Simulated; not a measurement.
# TiH at 13 levels of theory: results, times and hardware

TiH has 2 atoms, and is taken here with a charge of +1 and with spin multiplicity 3, which need not be its ground state. A run at the full CI/def2-TZVPP level (78 basis functions) needed 5.6 min, on 1 thread of an Arm Neoverse V1. Every run below took under ten minutes.

Neighbour distances: Ti–H 1.70 Å. Single points, computed with an electronic-structure code. Settings: unrestricted.

| Method | Basis | Energy (hartree) | Correlation energy (hartree) | Wall time | Hardware | Notes |
| --- | --- | --- | --- | --- | --- | --- |
| PBE | def2-TZVPP (78 functions) | −849.46435 | – | 11 s | 1 thread, Intel Xeon 6975P-C (Granite Rapids) |  |
| r²SCAN | def2-TZVPP (78 functions) | −849.66583 | – | 23 s | 1 thread, Intel Xeon 6975P-C (Granite Rapids) | also forces |
| HF | def2-TZVPP (78 functions) | −848.73960 | – | 2.9 s | 1 thread, Intel Xeon 6975P-C (Granite Rapids) |  |
| B3LYP | def2-TZVPP (78 functions) | −849.72078 | – | 6.0 s | 1 thread, Intel Xeon 6975P-C (Granite Rapids) |  |
| BHLYP | def2-TZVPP (78 functions) | −849.69344 | – | 6.5 s | 1 thread, Intel Xeon 6975P-C (Granite Rapids) |  |
| HSE06 | def2-TZVPP (78 functions) | −849.49292 | – | 5.5 s | 1 thread, Intel Xeon 6975P-C (Granite Rapids) |  |
| B2PLYP | def2-TZVPP (78 functions) | −849.45480 | – | 9.0 s | 1 thread, Intel Xeon 6975P-C (Granite Rapids) | 9 frozen orbitals |
| MP2 | cc-pVDZ (48 functions) | −848.93252 | −0.18136 | 2.6 s | 1 thread, Intel Xeon 6975P-C (Granite Rapids) | 5 frozen orbitals; also forces |
| RPA@PBE | def2-TZVPP (78 functions) | −848.85490 | −0.14672 | 12 s | 1 thread, Intel Xeon 6975P-C (Granite Rapids) | 9 frozen orbitals |
| CCSD(T) | def2-TZVPP (78 functions) | −848.79692 | −0.05731 | 11 s | 1 × NVIDIA H100 + 2 threads, AMD EPYC 7R13 (Zen 3) | 9 frozen orbitals |
| CCSD(T) | def2-QZVPP (123 functions) | −848.81596 | −0.05954 | 33 s | 1 × NVIDIA H100 + 2 threads, AMD EPYC 7R13 (Zen 3) | 9 frozen orbitals |
| CCSDT(Q) | def2-TZVPP (78 functions) | −848.79745 | −0.05784 | 71 s | 1 thread, Intel Xeon 6975P-C (Granite Rapids) | 9 frozen orbitals |

No ratio to PBE/def2-TZVPP is drawn for the higher levels, because of different hardware or settings or searches for a lower state. CCSDT(Q)/def2-TZVPP lies 0.53 millihartree below CCSD(T)/def2-TZVPP.

Another geometry was used too. No bond of normal length joins Ti and H, which come within 5.79 Å. The geometry need not be a minimum. Single points, computed with an electronic-structure code. Settings: def2-TZVPP (78 functions). Each run used 1 thread of an Arm Neoverse V1.

| Method | Energy (hartree) | Wall time | Notes |
| --- | --- | --- | --- |
| PBE | −849.37631 | 3.6 min | unrestricted |
| SC-NEVPT2(4,4) | −848.69846 | 59 s | frozen core; restricted open-shell |
| full CI | −848.70056 | 5.6 min | 9 frozen orbitals; restricted open-shell |

No ratio to PBE is drawn for SC-NEVPT2(4,4) or full CI, since the runs differ in settings. ⟨S²⟩ of the unrestricted determinant reaches 3.00, against 2.00 for a pure spin state.

The full CI/def2-TZVPP run was launched with `dft run in.yaml --threads 1 --pin off --events-out ev --progress --plain --max-ram 2393MiB`.

Each time is the wall time of a single run on a host shared with other jobs, which makes it rough. Other jobs may have used the GPU too. The times of the program are those of a development build of December 2026. Unless noted, its times include a search for a lower state from other starts. Results belong to these settings; their convergence is not shown here.
